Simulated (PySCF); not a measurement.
# C7H18Si2: results and run times by method

C7H18Si2 (SMILES CC(C)(C)C1CC[SiH2][SiH2]1) has 27 atoms, and is taken here as neutral and with spin multiplicity 1. An NMR calculation at the PBE0/pcSseg-1 level (257 basis functions) took 74 s in PySCF, on 1 thread of an Arm Neoverse V2. Every run below took under five minutes.

Neighbour distances include: Si–Si 2.34 Å, Si–C 1.91 to 1.92 Å, C–C 1.53 to 1.55 Å, Si–H 1.50 Å. NMR calculations, computed with PySCF 2.14.0 (with in-house routines). Settings: pcSseg-1 (257 functions); density fitting. Each one ran with 1 thread of an Arm Neoverse V2.
- CAM-B3LYP: 81 s; mean C shielding 152.5 ppm, mean H shielding 29.70 ppm, HOMO–LUMO gap 9.97 eV
- PBE0 (continuum solvent, chloroform): 74 s; mean C shielding 154.6 ppm, mean H shielding 29.57 ppm, HOMO–LUMO gap 7.65 eV

No ratio is drawn from the two times, since the runs differ in settings.

Each time is the wall time of a single run on a host shared with other jobs, which makes it rough. Results belong to these settings; their convergence is not shown here.
